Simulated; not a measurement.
# The cost of calculations on Si24NO48

The system is a supercell of composition Si24NO48 with a charge of +1 per cell. A run at the HSE06 level (73 atoms, 1×1×1 shifted k mesh) finished in 51 s, on one NVIDIA H100 GPU and 2 threads of an AMD EPYC 7R13 (Zen 3). Every run below took under a minute.

Cell: 73 atoms, edges of 9.902, 9.902 and 10.886 Å, angles of 90°, 90° and 120°, 12.66 Å³ per atom. Single points with forces, populations and analysis of states, run with an electronic-structure code. Settings: a 1×1×1 shifted k mesh; no spin polarisation; symmetry off.
- LDA (plane waves to 420 eV with PAW): 2.5 s on one NVIDIA H100 GPU and 4 threads of an AMD EPYC 7R13 (Zen 3); gap 0.84 eV, largest force 0.592 eV/Å
- PBE (plane waves to 420 eV with PAW): 3.0 s on one NVIDIA H100 GPU and 4 threads of an AMD EPYC 7R13 (Zen 3); gap 0.95 eV, largest force 0.326 eV/Å
- r²SCAN (plane waves to 500 eV with PAW): 5.9 s on one NVIDIA H100 GPU and 4 threads of an AMD EPYC 7R13 (Zen 3); gap 1.37 eV, largest force 0.299 eV/Å
- HSE06 (plane waves to 420 eV with PAW): 51 s on one NVIDIA H100 GPU and 2 threads of an AMD EPYC 7R13 (Zen 3); gap 2.99 eV, largest force 1.527 eV/Å
- PBE0 (plane waves to 420 eV with PAW): 21 s on one NVIDIA H100 GPU and 4 threads of an AMD EPYC 7R13 (Zen 3); gap 3.79 eV, largest force 1.546 eV/Å

No ratio to PBE is drawn for r²SCAN, HSE06 or PBE0, because of different hardware or settings or a GPU on a shared host. The gap is 2.04 eV wider with HSE06 than with PBE.

The HSE06 run was launched with `dft run in.yaml --threads 2 --pin off --max-ram 30400MiB --runs-dir r --events-out ev --progress --plain --backend cuda --devices 0, --max-vram 18GiB`.

Times are wall-clock times, each measured once on a host shared with other jobs, which makes it rough. Other jobs may have used the GPU too. The times of the program are those of a development build of December 2026. Gaps lie between the cell's highest filled and lowest empty level on the k mesh. The 1×1×1 mesh is coarse, and a denser one would cost more. Results belong to these settings; their convergence is not shown here.
